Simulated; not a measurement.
C5H11NO at 8 levels of theory: results, times and hardware

C5H11NO has 18 atoms, and is taken here with a charge of +1 and with spin multiplicity 2. A run at the CCSD(T)/def2-TZVPP level (371 basis functions) finished in 5.5 min, on one NVIDIA H100 GPU and 2 threads of an AMD EPYC 7R13 (Zen 3).

Neighbour distances include: C–O 1.21 Å, C–N 1.36 Å, C–C 1.51 to 1.52 Å, N–H 1.00 to 1.01 Å. Single points, computed with an electronic-structure code. Settings: unrestricted. Hardware for each run: one NVIDIA H100 GPU and 2 threads of an AMD EPYC 7R13 (Zen 3).

Method     Basis                       Energy (hartree)  Correlation energy (hartree)  Wall time  Notes
PBE-D4     def2-TZVPP (371 functions)  −326.54847        –                             19 s
r²SCAN-D4  def2-TZVPP (371 functions)  −326.76454        –                             22 s
B3LYP-D4   def2-TZVPP (371 functions)  −326.96927        –                             12 s
PBE0-D4    def2-TZVPP (371 functions)  −326.56824        –                             15 s
ωB97M-V    def2-TZVPP (371 functions)  −326.78745        –                             21 s
B2PLYP     def2-TZVPP (371 functions)  −326.65626        –                             22 s       7 frozen orbitals
MP2        def2-QZVPP (729 functions)  −326.23996        −1.30842                      29 s       7 frozen orbitals
CCSD(T)    def2-TZVPP (371 functions)  −326.26424        −1.34762                      5.5 min    7 frozen orbitals

No ratio to PBE-D4/def2-TZVPP is drawn for the higher levels, because of different settings or searches for a lower state. A busy host probably lengthened these runs.

The CCSD(T)/def2-TZVPP run was launched with:
    dft run in.yaml --threads 2 --pin off --events-out ev --progress --plain --max-ram 32768MiB --backend cuda --devices 0, --max-vram 18GiB

Times are wall-clock times, each measured once on a host shared with other jobs, which makes it rough. Other jobs may have used the GPU too. The program was a development build of December 2026, and later builds may differ in speed. Unless noted, its times include a search for a lower state from other starts. The results hold for the settings shown, and need not be converged.
